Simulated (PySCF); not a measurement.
# Timings for C3H3F3S2: PBE and PBE0

C3H3F3S2 (SMILES CC(=S)SC(F)(F)F) has 11 atoms, and is taken here as neutral and with spin multiplicity 1. A TDDFT calculation at the PBE0/def2-SVPD level (207 basis functions) needed 50 s in PySCF, on 1 thread of an Arm Neoverse N1. Every run below took under a minute.

Neighbour distances: C–S 1.61 to 1.84 Å, C–F 1.33 Å, C–C 1.49 Å, C–H 1.09 Å. TDDFT calculations with polarisability, run with PySCF 2.14.0 (with in-house routines). Settings: density fitting.
- PBE (STO-3G, 51 functions; 6 singlets and 2 triplets): 7.2 s on 1 thread of an Arm Neoverse V1; lowest singlet excitation 2.76 eV, HOMO–LUMO gap 2.44 eV
- PBE0 (def2-SVPD, 207 functions; 6 singlets and 2 triplets): 50 s on 1 thread of an Arm Neoverse N1; lowest singlet excitation 2.67 eV, HOMO–LUMO gap 4.41 eV

No cost ratio is given, since the runs differ in hardware and settings.

Times are wall-clock times, each measured once on a shared host, where other jobs can slow it. Results belong to these settings; their convergence is not shown here.
